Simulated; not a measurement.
# How long does CCSD(T) take for ScSiH4O2Cl?

ScSiH4O2Cl has 9 atoms, and is taken here as neutral and with spin multiplicity 1. A run at the CCSD(T)/def2-TZVPP level (266 basis functions) took 74 s, on 4 threads of an AMD EPYC 9R45 (Zen 5). Every run below took under five minutes.

Neighbour distances include: Sc–Cl 2.32 Å, Sc–Si 3.51 Å, Sc–O 1.84 to 1.87 Å, Si–O 1.63 Å. Single points, computed with an electronic-structure code. Each one ran with 4 threads of an AMD EPYC 9R45 (Zen 5).

| Method | Basis | Energy (hartree) | Correlation energy (hartree) | HOMO–LUMO gap (eV) | Dipole (D) | Wall time | Notes |
| --- | --- | --- | --- | --- | --- | --- | --- |
| LDA | def2-TZVPP (266 functions) | −1657.92586 | – | 3.87 | – | 0.70 s |  |
| revPBE-D4 | def2-TZVPP (266 functions) | −1663.32513 | – | 4.04 | – | 1.1 s |  |
| B97M-V | def2-TZVPP (266 functions) | −1663.17577 | – | 4.50 | – | 3.9 s |  |
| r²SCAN-D4 | def2-TZVPP (266 functions) | −1663.45020 | – | 4.60 | 2.86 | 2.3 s | also forces |
| HSE06-D4 | def2-TZVPP (266 functions) | −1662.95446 | – | 5.54 | – | 1.8 s |  |
| PBE0-D4 | def2-TZVPP (266 functions) | −1662.98444 | – | 6.32 | – | 1.6 s |  |
| ωB97X-V | def2-TZVPP (266 functions) | −1663.33468 | – | 10.68 | – | 3.7 s |  |
| PBE-QIDH | def2-TZVPP (266 functions) | −1662.68739 | – | – | – | 2.5 s | 17 frozen orbitals |
| MP2 | def2-QZVPP (467 functions) | −1661.87372 | −1.19756 | – | – | 7.0 s | 17 frozen orbitals |
| RPA@PBE | def2-TZVPP (266 functions) | −1662.28025 | −1.74967 | – | – | 3.1 s | 17 frozen orbitals |
| CCSD(T) | def2-TZVPP (266 functions) | −1661.80765 | −1.17464 | – | – | 74 s | 17 frozen orbitals |

With matching settings and hardware, PBE-QIDH/def2-TZVPP took about 2.3 times as long as revPBE-D4/def2-TZVPP, RPA@PBE/def2-TZVPP about 2.9 times and CCSD(T)/def2-TZVPP about 67 times. No ratio to revPBE-D4/def2-TZVPP is drawn for r²SCAN-D4/def2-TZVPP or MP2/def2-QZVPP, since the runs differ in settings.

Neighbour distances at the start include: Sc–Cl 2.22 Å, Sc–Si 3.43 Å, Sc–O 1.79 to 1.85 Å, Si–O 1.62 Å. Geometry optimisations, computed with an electronic-structure code.

| Method | Basis | Energy (hartree) | Dipole (D) | Wall time | Hardware |
| --- | --- | --- | --- | --- | --- |
| PBE0 | def2-SVP (115 functions) | −1662.42704 | 3.10 | 17 s | 1 × NVIDIA H100 + 1 thread, AMD EPYC 7R13 (Zen 3) |
| PBE0-D4 | def2-TZVP (205 functions) | −1662.97989 | 2.90 | 21 s | 4 threads, AMD EPYC 9R45 (Zen 5) |

No cost ratio is given, since the runs differ in hardware and settings.

The CCSD(T)/def2-TZVPP run was launched with `dft run in.yaml --threads 4 --pin off --events-out ev --progress --plain --max-ram 10444MiB`.

Each time is the wall time of a single run on a host shared with other jobs, which makes it rough. Other jobs may have used the GPU too. The program was a development build of December 2026, and later builds may differ in speed. Unless noted, its times include a search for a lower state from other starts. Results belong to these settings; their convergence is not shown here.
